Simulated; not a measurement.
# How long does CCSDT(Q) take for Si2H2?

Si2H2 has 4 atoms, and is taken here as neutral and with spin multiplicity 5, which need not be its ground state. A run at the CCSDT(Q)/cc-pVTZ level (96 basis functions) needed 25 s, on one NVIDIA H100 GPU and 2 threads of an AMD EPYC 7R13 (Zen 3). Every run below took under a minute.

Neighbour distances: Si–Si 2.27 Å, Si–H 1.51 Å. Single points, run with an electronic-structure code.

| Method | Basis | Energy (hartree) | Correlation energy (hartree) | Wall time | Hardware | Notes |
| --- | --- | --- | --- | --- | --- | --- |
| PBE | cc-pVTZ (96 functions) | −579.68704 | – | 3.7 s | 1 × NVIDIA H100 + 2 threads, AMD EPYC 7R13 (Zen 3) | unrestricted |
| r²SCAN | cc-pVTZ (96 functions) | −579.94002 | – | 3.9 s | 1 × NVIDIA H100 + 2 threads, AMD EPYC 7R13 (Zen 3) | unrestricted; also forces |
| HF | cc-pVTZ (96 functions) | −578.88792 | – | 1.1 s | 1 thread, AMD EPYC 7R13 (Zen 3) | unrestricted |
| B3LYP | cc-pVTZ (96 functions) | −580.02016 | – | 4.3 s | 1 × NVIDIA H100 + 2 threads, AMD EPYC 7R13 (Zen 3) | unrestricted |
| HSE06 | cc-pVTZ (96 functions) | −579.73205 | – | 3.1 s | 1 × NVIDIA H100 + 2 threads, AMD EPYC 7R13 (Zen 3) | unrestricted |
| PBE0 | cc-pVTZ (96 functions) | −579.74530 | – | 5.5 s | 1 × NVIDIA H100 + 2 threads, AMD EPYC 7R13 (Zen 3) | unrestricted; also forces |
| B2PLYP | cc-pVTZ (96 functions) | −579.73538 | – | 3.9 s | 1 × NVIDIA H100 + 2 threads, AMD EPYC 7R13 (Zen 3) | 10 frozen orbitals; unrestricted |
| RPA@PBE | cc-pVTZ (96 functions) | −579.22341 | −0.36245 | 5.5 s | 1 × NVIDIA H100 + 2 threads, AMD EPYC 7R13 (Zen 3) | 10 frozen orbitals; unrestricted |
| CCSD(T) | cc-pVTZ (96 functions) | −579.08678 | −0.19885 | 8.5 s | 1 × NVIDIA H100 + 2 threads, AMD EPYC 7R13 (Zen 3) | 10 frozen orbitals; unrestricted; also forces |
| CCSD(T) | def2-QZVPP (200 functions) | −579.10671 | −0.21012 | 6.5 s | 1 × NVIDIA H100 + 2 threads, AMD EPYC 7R13 (Zen 3) | 10 frozen orbitals; unrestricted |
| CCSDT(Q) | cc-pVTZ (96 functions) | −579.08875 | −0.20081 | 25 s | 1 × NVIDIA H100 + 2 threads, AMD EPYC 7R13 (Zen 3) | 10 frozen orbitals; unrestricted |
| CCSDTQ | 6-31G (30 functions) | −578.86708 | −0.08105 | 30 s | 1 × NVIDIA H100 + 2 threads, AMD EPYC 7R13 (Zen 3) | 10 frozen orbitals; unrestricted |
| full CI | 6-31G (30 functions) | −578.86707 | – | 25 s | 1 × NVIDIA H100 + 2 threads, AMD EPYC 7R13 (Zen 3) | 10 frozen orbitals; restricted open-shell |

No ratio to PBE/cc-pVTZ is drawn for the higher levels, because of different settings or searches for a lower state. CCSDT(Q)/cc-pVTZ lies 1.97 millihartree below CCSD(T)/cc-pVTZ. A busy host probably lengthened the runs of CCSDTQ/6-31G and full CI/6-31G.

The CCSDT(Q)/cc-pVTZ run was launched with `dft run in.yaml --threads 2 --pin off --events-out ev --progress --plain --max-ram 24576MiB --backend cuda --devices 0, --max-vram 18GiB`.

Each time is the wall time of a single run on a host shared with other jobs, which makes it rough. Other jobs may have used the GPU too. The times of the program are those of a development build of December 2026. Unless noted, its times include a search for a lower state from other starts. Results belong to these settings; their convergence is not shown here.
